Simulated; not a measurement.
# How long does MP2 take for C8H12Nb?

C8H12Nb has 21 atoms, and is taken here as neutral and with spin multiplicity 4, which need not be its ground state. A run at the MP2/def2-SVP level (203 basis functions) finished in 9.5 s, on 4 threads of an Arm Neoverse V2, building on an earlier run. Every run below took under a minute.

Neighbour distances: Nb–C 2.09 to 2.95 Å, C–C 1.35 to 1.42 Å, C–H 1.10 to 1.11 Å. Single points, run with an electronic-structure code. Settings: unrestricted; no search from other starts; core potential; started from an earlier run. Hardware for each run: 4 threads of an Arm Neoverse V2.
- PBE-D4 (def2-TZVP, 360 functions): 13 s; energy −368.55081 hartree
- r²SCAN-D4 (def2-TZVP, 360 functions): 28 s; energy −368.78664 hartree
- BHLYP-D4 (def2-TZVP, 360 functions): 47 s; energy −368.63646 hartree
- PBE0-D4 (def2-TZVP, 360 functions): 35 s; energy −368.54052 hartree
- r²SCANh-D4 (def2-TZVP, 360 functions): 50 s; energy −368.74940 hartree
- MP2 (def2-SVP, 203 functions; 8 frozen orbitals): 9.5 s; energy −367.15457 hartree, correlation energy −1.30845 hartree

No ratio to PBE-D4/def2-TZVP is drawn for the higher levels, because of different settings or a start from an earlier run. ⟨S²⟩ of the unrestricted determinant reaches 4.21, against 3.75 for a pure spin state.

The MP2/def2-SVP run was launched with `dft run in.yaml --threads 4 --pin off --events-out ev --progress --plain --max-ram 6963MiB`.

Times are wall-clock times, each measured once on a host shared with other jobs, which makes it rough. The times of the program are those of a development build of December 2026. The results hold for the settings shown, and need not be converged.
